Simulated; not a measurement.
The cost of calculations on RhBi3

The system is a crystal of composition RhBi3. A relaxation of cell and atoms at the r²SCAN level (4 atoms, 4×4×4 k mesh) needed 26 s, on 1 thread of a virtual AMD Turin (Zen 5). Every run below took under a minute.

Starting cell: 4 atoms, space group Fm-3m, edges of 5.519 Å, angles of 60°, 29.72 Å³ per atom. Relaxations of cell and atoms, computed with an electronic-structure code. Settings: a 4×4×4 k mesh; no spin polarisation.

Method  Basis        Relaxed volume (Å³/atom)  Gap (eV)  Wall time  Hardware
PBE     PAW, 420 eV  25.58                     none      9.3 s      1 thread, Intel Xeon Platinum 8259CL (Cascade Lake)
r²SCAN  PAW, 500 eV  25.21                     none      26 s       1 thread, virtual AMD Turin (Zen 5)

No ratio is drawn from the two times, since the runs differ in hardware and settings.

The r²SCAN run was launched with:
    dft run input.yaml --threads 1 --pin off --max-ram 3072MiB --backend cpu --events-out ev --progress --plain --runs-dir out

Times are wall-clock times, each measured once on a host shared with other jobs, which makes it rough. The times of the program are those of a development build of December 2026. The results hold for the settings shown, and need not be converged.
